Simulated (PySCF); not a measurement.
# C5H6F2: results and run times by method

C5H6F2 (SMILES C=C=C(CF)CF) has 13 atoms, and is taken here as neutral and with spin multiplicity 1. An NMR calculation at the PBE0/6-311+G(2d,p) level (225 basis functions) needed 23 s in PySCF, on 1 thread of an Arm Neoverse V2. Every run below took under a minute.

Neighbour distances: C–F 1.38 Å, C–C 1.29 to 1.51 Å, C–H 1.08 to 1.10 Å. NMR calculations, run with PySCF 2.14.0 (with in-house routines). Settings: density fitting. Hardware for each run: 1 thread of an Arm Neoverse V2.

| Method | Basis | Mean C shielding (ppm) | Mean H shielding (ppm) | HOMO–LUMO gap (eV) | Wall time | Notes |
| --- | --- | --- | --- | --- | --- | --- |
| KT3 | pcSseg-1 (149 functions) | 76.4 | 26.28 | 5.56 | 11 s | continuum solvent, acetone |
| PBE0 | 6-311+G(2d,p) (225 functions) | 76.0 | 26.75 | 7.65 | 23 s |  |

No ratio is drawn from the two times, since the runs differ in settings.

Times are wall-clock times, each measured once on a host shared with other jobs, which makes it rough. The results hold for the settings shown, and need not be converged.
